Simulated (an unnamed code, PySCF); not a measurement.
# Si3NH9O2: results and run times by method

Si3NH9O2 (SMILES N[SiH2]O[SiH2]O[SiH3]) has 15 atoms, and is taken here as neutral and with spin multiplicity 1. A run at the CCSD(T)/def2-SVP level (141 basis functions) needed 16 s in the unnamed code, on 4 threads of an Arm Neoverse V2.

Neighbour distances: Si–O 1.65 to 1.67 Å, Si–N 1.72 Å, Si–H 1.48 to 1.49 Å, N–H 1.01 Å. Single points, computed with the unnamed code. Hardware for each run: 4 threads of an Arm Neoverse V2.
- MP2 (def2-TZVPP, 345 functions; 18 frozen orbitals): 6.9 s; energy −1077.63424 hartree, correlation energy −1.05488 hartree
- CCSD(T) (def2-SVP, 141 functions; 18 frozen orbitals): 16 s; energy −1076.90707 hartree, correlation energy −0.91673 hartree

No ratio is drawn from the two times, since the runs differ in settings.

Another geometry was used too. Neighbour distances: Si–O 1.61 to 1.62 Å, Si–N 1.72 Å, Si–H 1.46 to 1.47 Å, N–H 1.01 Å. NMR calculation, computed with PySCF 2.14.0 (with in-house routines). Settings: aug-pcSseg-1 (258 functions); density fitting; PBE0. Result: mean H shielding 27.50 ppm, HOMO–LUMO gap 7.28 eV.

Another geometry was used too. Neighbour distances: Si–O 1.61 to 1.62 Å, Si–N 1.72 Å, Si–H 1.45 to 1.47 Å, N–H 1.01 Å. Single point, run with the unnamed code. Settings: def2-SVP (141 functions); no search from other starts. r²SCAN-D4 took 1.8 s on 4 threads of an Arm Neoverse V2. Result: energy −1078.64449 hartree.

The CCSD(T)/def2-SVP run was launched with `dft run input.yaml --threads 4 --pin off --max-ram 7830MiB --events-out events.jsonl --progress --plain --runs-dir runs`.

Each time is the wall time of a single run on a host shared with other jobs, which makes it rough. The times of the unnamed code are those of a development build of December 2026. Unless noted, its times include a search for a lower state from other starts. Results belong to these settings; their convergence is not shown here.
